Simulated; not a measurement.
# The cost of calculations on In32BiHO47

The system is a supercell of composition In32BiHO47. A run at the HSE06 level (81 atoms, 1×1×1 shifted k mesh) needed 28 s, on one NVIDIA GB200 GPU and 8 threads of an Arm Neoverse V2. Every run below took under a minute.

Cell: 81 atoms, edges of 10.161 Å, angles of 90°, 12.95 Å³ per atom. Single points with forces, populations and analysis of states, computed with an electronic-structure code. Settings: a 1×1×1 shifted k mesh; no spin polarisation; symmetry off. Each run used one NVIDIA GB200 GPU and 8 threads of an Arm Neoverse V2.
- r²SCAN (plane waves to 500 eV with PAW): 4.1 s; gap 1.32 eV, largest force 0.185 eV/Å
- HSE06 (plane waves to 420 eV with PAW): 28 s; gap 1.54 eV, largest force 0.260 eV/Å

No ratio is drawn from the two times, since the runs differ in settings. At one k point in this cell, the results of HSE06 may be off.

The HSE06 run was launched with `dft run in.yaml --threads 8 --pin off --max-ram 118750MiB --runs-dir r --events-out ev --progress --plain --backend cuda --devices 0, --max-vram 170GiB`.

Each time is the wall time of a single run on a host shared with other jobs, which makes it rough. Other jobs may have used the GPU too. The program was a development build of December 2026, and later builds may differ in speed. Gaps lie between the cell's highest filled and lowest empty level on the k mesh. Results belong to these settings; their convergence is not shown here.
